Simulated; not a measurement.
# What PBE and CCSD(T) cost for CH5BClNO

CH5BClNO has 10 atoms, and is taken here as neutral and with spin multiplicity 1. A run at the CCSD(T)/def2-TZVPP level (236 basis functions) took 64 s, on 4 threads of a virtual AMD Turin. Every run below took under five minutes.

Neighbour distances include: B–Cl 1.79 Å, C–O 1.41 Å, B–O 1.35 Å, B–N 1.40 Å. The geometry need not be a minimum. Single points, computed with an electronic-structure code. Hardware for each run: 4 threads of a virtual AMD Turin.

| Method | Basis | Energy (hartree) | Correlation energy (hartree) | HOMO–LUMO gap (eV) | Wall time | Notes |
| --- | --- | --- | --- | --- | --- | --- |
| LDA | def2-TZVPP (236 functions) | −653.24032 | – | – | 1.1 s |  |
| PBE-D4 | def2-TZVPP (236 functions) | −655.94527 | – | – | 1.4 s |  |
| B97M-V | def2-TZVPP (236 functions) | −656.23310 | – | – | 4.7 s |  |
| r²SCAN-D4 | def2-TZVPP (236 functions) | −656.23473 | – | – | 2.3 s |  |
| HF | STO-3G (34 functions) | −647.00168 | – | – | 0.20 s |  |
| B3LYP-D4 | def2-TZVPP (236 functions) | −656.40712 | – | – | 1.9 s |  |
| PBE0-D4 | def2-TZVPP (236 functions) | −655.99830 | – | 8.74 | 2.1 s |  |
| ωB97M-V | def2-TZVPP (236 functions) | −656.27411 | – | – | 4.5 s |  |
| B2PLYP | def2-TZVPP (236 functions) | −656.08923 | – | – | 3.7 s | 9 frozen orbitals |
| MP2 | def2-QZVPP (448 functions) | −655.51218 | −0.97893 | – | 14 s | 9 frozen orbitals |
| RPA@PBE | def2-TZVPP (236 functions) | −655.91714 | −1.45929 | – | 3.3 s | 9 frozen orbitals |
| CCSD(T) | def2-TZVPP (236 functions) | −655.49483 | −0.98366 | – | 64 s | 9 frozen orbitals |

On like hardware and at like settings, B2PLYP/def2-TZVPP took about 2.6 times as long as PBE-D4/def2-TZVPP, RPA@PBE/def2-TZVPP about 2.4 times and CCSD(T)/def2-TZVPP about 45 times. No ratio to PBE-D4/def2-TZVPP is drawn for MP2/def2-QZVPP, since the runs differ in settings.

The CCSD(T)/def2-TZVPP run was launched with `dft run in.yaml --threads 4 --pin off --events-out ev --progress --plain --max-ram 9574MiB`.

Times are wall-clock times, each measured once on a shared host, where other jobs can slow it. The program was a development build of December 2026, and later builds may differ in speed. Unless noted, its times include a search for a lower state from other starts. Results belong to these settings; their convergence is not shown here.
